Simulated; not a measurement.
The cost of calculations on GeSiPH4F

GeSiPH4F (SMILES F[SiH2][PH]#[GeH]) has 8 atoms, and is taken here as neutral and with spin multiplicity 1. A run at the CCSD(T)/def2-SVP level (102 basis functions) needed 7.5 s, on 2 threads of an Intel Xeon Platinum 8259CL (Cascade Lake).

Neighbour distances include: Ge–P 2.29 Å, Si–P 2.23 Å, Si–F 1.63 Å, Ge–H 1.60 Å. Single points, run with an electronic-structure code. Each one ran with 2 threads of an Intel Xeon Platinum 8259CL (Cascade Lake).

Method   Basis                       Energy (hartree)  Correlation energy (hartree)  HOMO–LUMO gap (eV)  Dipole (D)  Wall time  Notes
PBE0     def2-TZVPD (216 functions)  −2809.59969       –                             4.03                1.72        8.7 s      also forces
MP2      def2-TZVPP (219 functions)  −2807.68163       −0.75942                      –                   –           6.9 s      20 frozen orbitals
CCSD(T)  def2-SVP (102 functions)    −2806.97144       −0.67070                      –                   –           7.5 s      20 frozen orbitals

No ratio to PBE0/def2-TZVPD is drawn for MP2/def2-TZVPP or CCSD(T)/def2-SVP, since the runs differ in settings.

Another geometry was used too. Neighbour distances include: Ge–P 2.32 Å, Si–P 2.23 Å, Si–F 1.61 Å, Ge–H 1.62 Å. Single point, computed with an electronic-structure code. Settings: def2-SVP (102 functions); no search from other starts. r²SCAN-D4 took 1.8 s on 2 threads of an Intel Xeon Platinum 8259CL (Cascade Lake). Result: energy −2809.48763 hartree, HOMO–LUMO gap 2.17 eV.

The CCSD(T)/def2-SVP run was launched with:
    dft run input.yaml --threads 2 --pin off --max-ram 4350MiB --events-out events.jsonl --progress --plain --runs-dir runs

Each time is the wall time of a single run on a host shared with other jobs, which makes it rough. The times of the program are those of a development build of December 2026. Unless noted, its times include a search for a lower state from other starts. Results belong to these settings; their convergence is not shown here.
